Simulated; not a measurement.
What r²SCAN and HSE06 cost for Cu2In30O48

The system is a supercell of composition Cu2In30O48. A run at the HSE06 level (80 atoms, 1×1×1 shifted k mesh) took 55 s, on one NVIDIA GB200 GPU and 8 threads of an Arm Neoverse V2. Every run below took under a minute.

Cell: 80 atoms, edges of 10.161 Å, angles of 90°, 13.12 Å³ per atom. Single points with forces, populations and analysis of states, computed with an electronic-structure code. Settings: a 1×1×1 shifted k mesh; spin-polarised; symmetry off. Each run used one NVIDIA GB200 GPU and 8 threads of an Arm Neoverse V2.

Method  Basis        Gap (eV)  Largest force (eV/Å)  Net moment (μB)  Wall time
r²SCAN  PAW, 500 eV  0.94      0.060                 4.00             6.4 s
HSE06   PAW, 420 eV  2.05      0.122                 4.00             55 s

No cost ratio is given, since the runs differ in settings.

The HSE06 run was launched with:
    dft run in.yaml --threads 8 --pin off --max-ram 118750MiB --runs-dir r --events-out ev --progress --plain --backend cuda --devices 0, --max-vram 170GiB

Each time is the wall time of a single run on a host shared with other jobs, which makes it rough. Other jobs may have used the GPU too. The times of the program are those of a development build of December 2026. With spin, its times can include a search for a lower state. Gaps lie between the cell's highest filled and lowest empty level on the k mesh. Results belong to these settings; their convergence is not shown here.
